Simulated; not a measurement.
# The cost of calculations on AlGeNH3

AlGeNH3 (SMILES [NH+]1=[Ge][AlH2-]1) has 6 atoms, and is taken here as neutral and with spin multiplicity 2. A run at the CCSD(T)/def2-SVP level (79 basis functions) took 15 s, on 1 thread of an Arm Neoverse V1. Every run below took under a minute.

Neighbour distances include: Al–Ge 2.84 Å, Ge–N 1.82 Å, Al–N 1.85 Å, Al–H 1.59 Å. Single points, run with an electronic-structure code. Settings: unrestricted. Hardware for each run: 1 thread of an Arm Neoverse V1.
- PBE0 (def2-TZVPD, 161 functions; also forces): 15 s; energy −2375.56840 hartree, dipole 1.93 D
- MP2 (def2-TZVPP, 163 functions; 15 frozen orbitals): 19 s; energy −2374.02385 hartree, correlation energy −0.50785 hartree
- CCSD(T) (def2-SVP, 79 functions; 15 frozen orbitals): 15 s; energy −2373.56905 hartree, correlation energy −0.47171 hartree

No ratio to PBE0/def2-TZVPD is drawn for MP2/def2-TZVPP or CCSD(T)/def2-SVP, since the runs differ in settings.

Another geometry was used too. Neighbour distances include: Al–Ge 2.61 Å, Ge–N 1.81 Å, Al–N 1.83 Å, Al–H 1.55 Å. Single point, computed with an electronic-structure code. Settings: def2-SVP (79 functions); unrestricted; no search from other starts. r²SCAN-D4 took 4.8 s on 1 thread of an Arm Neoverse V1. Result: energy −2375.53234 hartree.

The CCSD(T)/def2-SVP run was launched with `dft run input.yaml --threads 1 --pin off --max-ram 2610MiB --events-out events.jsonl --progress --plain --runs-dir runs`.

Times are wall-clock times, each measured once on a host shared with other jobs, which makes it rough. The program was a development build of December 2026, and later builds may differ in speed. Unless noted, its times include a search for a lower state from other starts. The results hold for the settings shown, and need not be converged.
